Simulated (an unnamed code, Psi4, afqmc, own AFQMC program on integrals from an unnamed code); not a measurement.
CHN: results and run times by method

CHN has 3 atoms, and is taken here as neutral and with spin multiplicity 3, which need not be its ground state. A run at the CCSDT(Q)/cc-pVTZ level (74 basis functions) finished in 9.0 s in the unnamed code, on one NVIDIA H100 GPU and 2 threads of an AMD EPYC 7R13 (Zen 3).

Neighbour distances: C–N 1.28 Å, C–H 1.11 Å. Single points, computed with the unnamed code. Settings: unrestricted.

Method    Basis                       Energy (hartree)  Correlation energy (hartree)  Wall time  Hardware                                            Notes
LDA       cc-pVTZ (74 functions)      −92.45898         –                             0.85 s     1 thread, AMD EPYC 7R13 (Zen 3)
PBE       cc-pVTZ (74 functions)      −93.17144         –                             1.6 s      1 thread, AMD EPYC 7R13 (Zen 3)
r²SCAN    cc-pVTZ (74 functions)      −93.23778         –                             1.6 s      1 thread, AMD EPYC 7R13 (Zen 3)
HF        cc-pVTZ (74 functions)      −92.77680         –                             1.2 s      1 thread, AMD EPYC 7R13 (Zen 3)
B3LYP     cc-pVTZ (74 functions)      −93.28922         –                             1.1 s      1 thread, AMD EPYC 7R13 (Zen 3)
PBE0      cc-pVTZ (74 functions)      −93.17403         –                             1.1 s      1 thread, AMD EPYC 7R13 (Zen 3)
ωB97M-V   cc-pVTZ (74 functions)      −93.24769         –                             5.0 s      1 thread, AMD EPYC 7R13 (Zen 3)
B2PLYP    cc-pVTZ (74 functions)      −93.21059         –                             1.6 s      1 thread, AMD EPYC 7R13 (Zen 3)                     2 frozen orbitals
RPA@PBE   cc-pVTZ (74 functions)      −93.25402         −0.50202                      2.9 s      1 thread, AMD EPYC 7R13 (Zen 3)                     2 frozen orbitals
CCSD(T)   def2-TZVPP (76 functions)   −93.10161         −0.32119                      9.0 s      1 thread, AMD EPYC 7R13 (Zen 3)                     2 frozen orbitals
CCSD(T)   def2-QZVPP (144 functions)  −93.12381         −0.33940                      27 s       1 × NVIDIA H100 + 1 thread, AMD EPYC 7R13 (Zen 3)   2 frozen orbitals
CCSDT(Q)  cc-pVTZ (74 functions)      −93.10296         −0.32616                      9.0 s      1 × NVIDIA H100 + 2 threads, AMD EPYC 7R13 (Zen 3)  2 frozen orbitals

No ratio to PBE/cc-pVTZ is drawn for the higher levels, because of different hardware or settings or searches for a lower state. The T1 diagnostic reaches 0.046, so coupled cluster is less dependable here than usual.

Another geometry was used too. Neighbour distances: C–N 1.15 Å, C–H 1.07 Å. Single points, run with Psi4 1.11. Settings: cc-pVTZ (74 functions); unrestricted.

Method   Energy (hartree)  Correlation energy (hartree)  Dipole (D)  Hardware                                               Notes
PBE      −93.09125         –                             2.18        1 thread, Intel Xeon Platinum 8259CL (Cascade Lake)
r²SCAN   −93.16039         –                             2.27        1 thread, Intel Xeon Platinum 8259CL (Cascade Lake)    also forces
HF       −92.65190         –                             0.50        1 thread, Intel Xeon Platinum 8259CL (Cascade Lake)
HSE06    −93.06764         –                             0.47        1 thread, Intel Xeon Platinum 8488C (Sapphire Rapids)
B2PLYP   −93.09225         –                             –           1 thread, AMD EPYC (Zen 3)                             2 frozen orbitals; density fitting for correlation
MP2      −92.93742         −0.28553                      –           1 thread, Intel Xeon Platinum 8259CL (Cascade Lake)    2 frozen orbitals
MP3      −92.95371         −0.30182                      –           1 thread, AMD EPYC 9R45 (Zen 5)                        2 frozen orbitals
CCSD(T)  −92.97364         −0.32175                      –           1 thread, Intel Xeon Platinum 8259CL (Cascade Lake)    2 frozen orbitals

MP2 gives 89 % of the correlation energy of CCSD(T).

Neighbour distances: C–N 1.28 Å, C–H 1.11 Å. The geometry need not be a minimum. Single points, run with afqmc (an in-house AFQMC program). Settings: unrestricted; 10 correlated electrons; integrals made beforehand.

Method    Basis                   Energy (hartree)  Hardware                                            Notes
AFQMC/HF  cc-pVDZ (33 functions)  −93.01403         1 thread, Arm Neoverse V1                           phaseless, with the HF trial state; statistical error 2.42 millihartree
AFQMC/HF  cc-pVTZ (74 functions)  −93.09774         1 × NVIDIA H100 + 2 threads, AMD EPYC 7R13 (Zen 3)  phaseless, with the HF trial state; statistical error 1.06 millihartree

Neighbour distances: C–N 1.15 Å, C–H 1.07 Å. Single points, computed with the unnamed code. Settings: unrestricted.

Method   Basis                   Energy (hartree)  Wall time  Hardware                                               Notes
PBE      cc-pVTZ (74 functions)  −93.09125         44 s       1 thread, Arm Neoverse V1
full CI  STO-3G (11 functions)   −91.56097         0.57 s     1 thread, Intel Xeon Platinum 8488C (Sapphire Rapids)  2 frozen orbitals

No ratio is drawn from the two times, since the runs differ in hardware and settings.

The CCSDT(Q)/cc-pVTZ run was launched with:
    dft run in.yaml --threads 2 --pin off --events-out ev --progress --plain --max-ram 16896MiB --backend cuda --devices 0, --max-vram 18GiB

Each time is the wall time of a single run on a host shared with other jobs, which makes it rough. Other jobs may have used the GPU too. The unnamed code was a development build of December 2026, and later builds may differ in speed. Unless noted, its times include a search for a lower state from other starts. The results hold for the settings shown, and need not be converged.
